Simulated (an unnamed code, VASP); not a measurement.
Be16Se9S7 at 2 levels of theory: results, times and hardware

The system is a periodic cell of composition Be16Se9S7. A run at the HSE06+SOC level (64 atoms, 1×1×1 k mesh) needed 6.8 min in the unnamed code, on one NVIDIA H100 GPU and 2 threads of an AMD EPYC 7R13 (Zen 3).

Cell: 64 atoms, space group P1, edges of 10.003 Å, angles of 90°, 15.64 Å³ per atom. Single point with forces, populations and analysis of states, computed with the unnamed code. Settings: plane waves to 420 eV with fully relativistic PAW; a 1×1×1 k mesh; noncollinear spin. HSE06+SOC took 6.8 min on one NVIDIA H100 GPU and 2 threads of an AMD EPYC 7R13 (Zen 3). Result: gap 3.42 eV, largest force 0.082 eV/Å.

The cell is the same as above. Single point with forces and stress, run with VASP 6.6.1. Settings: plane waves to 520 eV with PAW (Be, S, Se); a 1×1×1 shifted k mesh; no spin polarisation; symmetry off. PBEsol result: gap 3.27 eV, pressure 0.3 GPa, largest force 0.059 eV/Å.

The HSE06+SOC run was launched with:
    dft run in.yaml --threads 2 --pin off --max-ram 20900MiB --runs-dir r --events-out ev --progress --plain --backend cuda --devices 0, --max-vram 18GiB

Times are wall-clock times, each measured once on a host shared with other jobs, which makes it rough. Other jobs may have used the GPU too. The unnamed code was a development build of December 2026, and later builds may differ in speed. With spin, its times can include a search for a lower state. Gaps are read on the k mesh, which can miss the band edges. Results belong to these settings; their convergence is not shown here.
